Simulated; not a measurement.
# C2H3F3Te at 2 levels of theory: results, times and hardware

C2H3F3Te (SMILES C[Te]C(F)(F)F) has 9 atoms, and is taken here as neutral and with spin multiplicity 3, which need not be its ground state. A run at the r²SCAN0-D3(BJ)/ANO-RCC-VTZP level (260 basis functions) finished in 65 s, on 4 threads of an Arm Neoverse V1.

Neighbour distances: C–Te 2.13 to 2.17 Å, C–F 1.34 Å, C–H 1.09 Å. Single points with forces, run with an electronic-structure code. Settings: restricted open-shell. Hardware for each run: 4 threads of an Arm Neoverse V1.
- SVWN5 (def2-TZVP, 223 functions; core potential): 21 s; energy −642.63613 hartree, dipole 1.97 D
- r²SCAN0-D3(BJ) (ANO-RCC-VTZP, 260 functions): 65 s; energy −7171.19521 hartree, dipole 2.28 D

No ratio is drawn from the two times, since the runs differ in settings.

The r²SCAN0-D3(BJ)/ANO-RCC-VTZP run was launched with `dft run in.yaml --threads 4 --pin off --events-out ev --progress --plain --max-ram 10444MiB`.

Each time is the wall time of a single run on a shared host, where other jobs can slow it. The times of the program are those of a development build of December 2026. Unless noted, its times include a search for a lower state from other starts. Results belong to these settings; their convergence is not shown here.
